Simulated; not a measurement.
Timings for W3O5: PBE, PBE0 and more

W3O5 has 8 atoms, and is taken here with a charge of −1 and with spin multiplicity 2. A run at the PBE0-D4/def2-TZVPD level (329 basis functions) needed 76 s, on 4 threads of an AMD EPYC 9R45 (Zen 5).

Neighbour distances: W–W 2.52 to 2.60 Å, W–O 1.72 to 2.03 Å. Single points, run with an electronic-structure code. Settings: def2-TZVPD (329 functions); unrestricted; no search from other starts; core potential. Each one ran with 4 threads of an AMD EPYC 9R45 (Zen 5).

Method     Energy (hartree)  Wall time  Notes
PBE-D4     −577.75749        6.5 s      started from an earlier run
r²SCAN-D4  −577.90431        32 s       started from an earlier run
PBE0-D4    −577.51286        76 s

No ratio to PBE-D4 is drawn for r²SCAN-D4 or PBE0-D4, because of different settings or a start from an earlier run. ⟨S²⟩ of the unrestricted determinant reaches 0.92, against 0.75 for a pure spin state.

The PBE0-D4 run was launched with:
    dft run in.yaml --threads 4 --pin off --events-out ev --progress --plain --max-ram 4787MiB

Each time is the wall time of a single run on a shared host, where other jobs can slow it. The program was a development build of December 2026, and later builds may differ in speed. The results hold for the settings shown, and need not be converged.
